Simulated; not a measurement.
# How long does r²SCAN take for InBi3O?

The system is a crystal of composition InBi3O. A run at the r²SCAN level (10 atoms, 8×8×2 k mesh) needed 5.0 min, on 1 thread of an Intel Xeon 6975P-C (Granite Rapids). Every run below took under ten minutes.

Cell: 10 atoms, space group P2_1/m, edges of 4.144, 4.197 and 17.421 Å, angles of 90°, 103.4° and 90°, 29.48 Å³ per atom. Single points with forces, stress, bands on a path, DOS, Bader charges and populations, computed with an electronic-structure code. Settings: an 8×8×2 k mesh; no spin polarisation. Each one ran with 1 thread of an Intel Xeon 6975P-C (Granite Rapids).
- PBE (plane waves to 420 eV with PAW): 3.3 min; no gap, pressure 0.0 GPa, largest force 0.006 eV/Å
- r²SCAN (plane waves to 500 eV with PAW; also fields on a grid): 5.0 min; no gap, pressure −1.7 GPa, largest force 0.237 eV/Å

No ratio is drawn from the two times, since the runs differ in settings.

The r²SCAN run was launched with `dft run input.yaml --threads 1 --pin off --max-ram 2560MiB --backend cpu --events-out ev --progress --plain --runs-dir out`.

Times are wall-clock times, each measured once on a host shared with other jobs, which makes it rough. The program was a development build of December 2026, and later builds may differ in speed. The results hold for the settings shown, and need not be converged.
